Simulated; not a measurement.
# Pt54NH3 at 3 levels of theory: results, times and hardware

The system is a slab of composition Pt54NH3. A run at the r²SCAN level (58 atoms, 4×3×1 k mesh) took 4.4 min, on 8 threads of an Intel Xeon 6975P-C (Granite Rapids). Every run below took under five minutes.

Cell: 58 atoms, edges of 8.324, 13.014 and 23.111 Å, angles of 90°. Single points with forces, run with an electronic-structure code. Settings: a 4×3×1 k mesh; no spin polarisation. Hardware for each run: 8 threads of an Intel Xeon 6975P-C (Granite Rapids).

| Method | Basis | Gap (eV) | Largest force (eV/Å) | Wall time |
| --- | --- | --- | --- | --- |
| PBE-D3(BJ) | PAW, 420 eV | none | 0.835 | 2.2 min |
| RPBE | PAW, 420 eV | none | 0.957 | 2.1 min |
| r²SCAN | PAW, 500 eV | none | 0.875 | 4.4 min |

No ratio to PBE-D3(BJ) is drawn for r²SCAN, since the runs differ in settings. The forces show that the atoms are well away from equilibrium.

The r²SCAN run was launched with `dft run input.yaml --threads 8 --pin off --max-ram 24576MiB --backend cpu --events-out ev --progress --plain --runs-dir out`.

Each time is the wall time of a single run on a shared host, where other jobs can slow it. The times of the program are those of a development build of December 2026. The results hold for the settings shown, and need not be converged.
